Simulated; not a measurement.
# ZnSeO3 at 4 levels of theory: results, times and hardware

The system is a crystal of composition ZnSeO3. A run at the HSE06 level (20 atoms, 4×2×4 k mesh) took 3.1 min, on one NVIDIA H100 GPU and 2 threads of an AMD EPYC 7R13 (Zen 3). Every run below took under five minutes.

Cell: 20 atoms, space group Pnma, edges of 5.929, 7.660 and 5.046 Å, angles of 90°, 11.46 Å³ per atom. Single points with forces, stress and bands on a path, run with an electronic-structure code. Settings: no spin polarisation. Hardware for each run: one NVIDIA H100 GPU and 2 threads of an AMD EPYC 7R13 (Zen 3).
- PBE (plane waves to 420 eV with PAW; 4×4×6 mesh; also fields on a grid): 20 s; gap 3.68 eV, pressure 6.8 GPa, largest force 0.741 eV/Å
- r²SCAN (plane waves to 500 eV with PAW; 4×4×6 mesh): 14 s; gap 4.19 eV, pressure 0.0 GPa, largest force 0.004 eV/Å
- HSE06 (plane waves to 420 eV with PAW; 4×2×4 mesh): 3.1 min; gap 5.18 eV, pressure −0.7 GPa, largest force 0.525 eV/Å
- PBE0 (plane waves to 420 eV with PAW; 4×2×4 mesh): 2.7 min; gap 5.91 eV, pressure −0.9 GPa, largest force 0.517 eV/Å

No ratio to PBE is drawn for r²SCAN, HSE06 or PBE0, since the runs differ in settings.

Starting cell: 20 atoms, space group Pnma, edges of 5.990, 7.818 and 5.148 Å, angles of 90°, 12.05 Å³ per atom. Relaxation of cell and atoms, run with an electronic-structure code. Settings: plane waves to 500 eV with PAW; a 4×4×4 k mesh; no spin polarisation. r²SCAN took 42 s on one NVIDIA H100 GPU and 2 threads of an AMD EPYC 7R13 (Zen 3). Result: relaxed volume 11.46 Å³/atom, gap 4.19 eV.

Times are wall-clock times, each measured once on a shared host, where other jobs can slow it. Other jobs may have used the GPU too. The program was a development build of December 2026, and later builds may differ in speed. Gaps are read on the k mesh, which can miss the band edges. The results hold for the settings shown, and need not be converged.
